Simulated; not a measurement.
How long does r²SCAN take for CH6GeN?

CH6GeN has 9 atoms, and is taken here as neutral and with spin multiplicity 2. A run at the r²SCAN-D4/def2-SVP level (90 basis functions) took 4.8 s, on 2 threads of an Arm Neoverse N1. Every run below took under ten seconds.

Neighbour distances include: Ge–N 2.39 Å, C–N 1.38 Å, Ge–H 1.63 to 1.64 Å, N–H 1.01 Å. Single points, run with an electronic-structure code. Settings: unrestricted. Each run used 2 threads of an Arm Neoverse N1.

Method     Basis                    Energy (hartree)  Wall time  Notes
r²SCAN-D4  def2-SVP (90 functions)  −2172.97878       4.8 s      no search from other starts
HF         STO-3G (34 functions)    −2146.24234       0.57 s

No ratio is drawn from the two times, since the runs differ in settings.

The r²SCAN-D4/def2-SVP run was launched with:
    dft run input.yaml --threads 2 --pin off --max-ram 4350MiB --events-out events.jsonl --progress --plain --runs-dir runs

Times are wall-clock times, each measured once on a host shared with other jobs, which makes it rough. The times of the program are those of a development build of December 2026. Unless noted, its times include a search for a lower state from other starts. Results belong to these settings; their convergence is not shown here.
